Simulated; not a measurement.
# C5H9BO at 2 levels of theory: results, times and hardware

C5H9BO (SMILES B1C=COCCC1) has 16 atoms, and is taken here as neutral and with spin multiplicity 1. A run at the r²SCAN-D4/def2-SVP level (143 basis functions) took 1.5 s, on 4 threads of an Arm Neoverse V2.

Neighbour distances include: C–O 1.34 to 1.42 Å, C–C 1.35 to 1.53 Å, B–C 1.53 to 1.58 Å, C–H 1.08 to 1.10 Å. Single points, run with an electronic-structure code. Each one ran with 4 threads of an Arm Neoverse V2.

| Method | Basis | Energy (hartree) | Wall time | Notes |
| --- | --- | --- | --- | --- |
| r²SCAN-D4 | def2-SVP (143 functions) | −295.60388 | 1.5 s | no search from other starts |
| HF | STO-3G (44 functions) | −290.47853 | 0.14 s |  |

No ratio is drawn from the two times, since the runs differ in settings.

The r²SCAN-D4/def2-SVP run was launched with `dft run input.yaml --threads 4 --pin off --max-ram 7830MiB --events-out events.jsonl --progress --plain --runs-dir runs`.

Each time is the wall time of a single run on a shared host, where other jobs can slow it. The times of the program are those of a development build of December 2026. Unless noted, its times include a search for a lower state from other starts. Results belong to these settings; their convergence is not shown here.
